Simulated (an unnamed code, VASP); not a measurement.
# What r²SCAN cost for K2NaGaF6

The system is a crystal of composition K2NaGaF6. A run at the r²SCAN level (10 atoms, 6×6×6 k mesh) took 79 s in the unnamed code, on 2 threads of an Intel Xeon at 2.5 GHz (Skylake/Cascade Lake).

Cell: 10 atoms, space group Fm-3m, edges of 5.943 Å, angles of 60°, 14.84 Å³ per atom. Single point with forces, stress and fields on a grid, run with VASP 6.6.1. Settings: plane waves to 600 eV with PAW (F, Ga_d, K_sv, Na_pv); a 4×4×4 k mesh; no spin polarisation; PBEsol with 1 MPI rank on an Intel Xeon. Result: gap 5.82 eV, pressure −2.8 GPa, largest force 0.201 eV/Å.

The cell is the same as above. Single point with forces, stress, Bader charges and fields on a grid, computed with the unnamed code. Settings: plane waves to 500 eV with PAW; a 6×6×6 k mesh; no spin polarisation. r²SCAN took 79 s on 2 threads of an Intel Xeon at 2.5 GHz (Skylake/Cascade Lake). Result: gap 6.83 eV, pressure −4.0 GPa, largest force 0.364 eV/Å.

The r²SCAN run was launched with `dft run input.yaml --threads 2 --pin off --max-ram 4096MiB --backend cpu --events-out ev --progress --plain --runs-dir out`.

Times are wall-clock times, each measured once on a host shared with other jobs, which makes it rough. The unnamed code was a development build of December 2026, and later builds may differ in speed. Gaps are read on the k mesh, which can miss the band edges. The results hold for the settings shown, and need not be converged.
